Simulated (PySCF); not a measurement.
# How long does PBE0 take for C8H13F?

C8H13F (SMILES CC1CC2CC2CC1F) has 22 atoms, and is taken here as neutral and with spin multiplicity 1. An NMR calculation at the PBE0/pcSseg-1 level (218 basis functions) finished in 31 s in PySCF, on 1 thread of an Arm Neoverse V2. Every run below took under a minute.

Neighbour distances: C–F 1.38 Å, C–C 1.50 to 1.57 Å, C–H 1.08 to 1.10 Å. NMR calculation, run with PySCF 2.14.0 (with in-house routines). Settings: pcSseg-1 (218 functions); density fitting. PBE0 took 31 s on 1 thread of an Arm Neoverse V2. Result: mean C shielding 151.3 ppm, mean H shielding 30.03 ppm, HOMO–LUMO gap 8.11 eV.

Neighbour distances: C–F 1.38 Å, C–C 1.50 to 1.57 Å, C–H 1.08 to 1.10 Å. Single point, computed with PySCF 2.14.0 (with in-house routines). Settings: pcseg-1 (191 functions); density fitting; continuum solvent, chloroform. BP86 took 11 s on 1 thread of an Arm Neoverse V2. Result: energy −412.36437 hartree, HOMO–LUMO gap 6.38 eV, dipole 1.73 D.

Each time is the wall time of a single run on a host shared with other jobs, which makes it rough. The results hold for the settings shown, and need not be converged.
